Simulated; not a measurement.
# The cost of calculations on W16H2S32O

The system is a slab of composition W16H2S32O. A run at the HSE06-D3(BJ) level (51 atoms, 1×1×1 k mesh) needed 9.4 s, on one NVIDIA H100 GPU and 4 threads of an AMD EPYC 7R13 (Zen 3). Every run below took under ten seconds.

Cell: 51 atoms, edges of 12.612, 12.612 and 18.640 Å, angles of 90°, 90° and 120°. Single points, computed with an electronic-structure code. Settings: a 1×1×1 k mesh; no spin polarisation. Hardware for each run: one NVIDIA H100 GPU and 4 threads of an AMD EPYC 7R13 (Zen 3).

| Method | Basis | Gap (eV) | Largest force (eV/Å) | Wall time | Notes |
| --- | --- | --- | --- | --- | --- |
| PBE | PAW, 420 eV | 2.42 | 0.102 | 3.7 s | also forces |
| r²SCAN | PAW, 500 eV | 2.58 | 0.576 | 6.4 s | also forces |
| HSE06-D3(BJ) | PAW, 420 eV | 3.06 | – | 9.4 s |  |

No ratio to PBE is drawn for r²SCAN or HSE06-D3(BJ), since the runs differ in settings. From PBE to HSE06-D3(BJ) the gap goes from 2.42 to 3.06 eV.

Each time is the wall time of a single run on a host shared with other jobs, which makes it rough. Other jobs may have used the GPU too. The program was a development build of December 2026, and later builds may differ in speed. Gaps lie between the cell's highest filled and lowest empty level on the k mesh. The results hold for the settings shown, and need not be converged.
